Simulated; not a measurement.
Timings for C4H5NOS2: HF and r²SCAN

C4H5NOS2 (SMILES CS(=O)c1cnsc1) has 13 atoms, and is taken here as neutral and with spin multiplicity 1. A run at the r²SCAN-D4/def2-SVP level (145 basis functions) finished in 2.3 s, on 4 threads of an Arm Neoverse V1. Every run below took under ten seconds.

Neighbour distances include: S–O 1.46 Å, N–S 1.63 Å, C–S 1.71 to 1.85 Å, C–N 1.30 Å. Single points, run with an electronic-structure code. Hardware for each run: 4 threads of an Arm Neoverse V1.

Method     Basis                     Energy (hartree)  Wall time  Notes
r²SCAN-D4  def2-SVP (145 functions)  −1081.04456       2.3 s      no search from other starts
HF         STO-3G (53 functions)     −1066.25334       0.26 s

No cost ratio is given, since the runs differ in settings.

The r²SCAN-D4/def2-SVP run was launched with:
    dft run input.yaml --threads 4 --pin off --max-ram 7830MiB --events-out events.jsonl --progress --plain --runs-dir runs

Times are wall-clock times, each measured once on a shared host, where other jobs can slow it. The program was a development build of December 2026, and later builds may differ in speed. Unless noted, its times include a search for a lower state from other starts. Results belong to these settings; their convergence is not shown here.
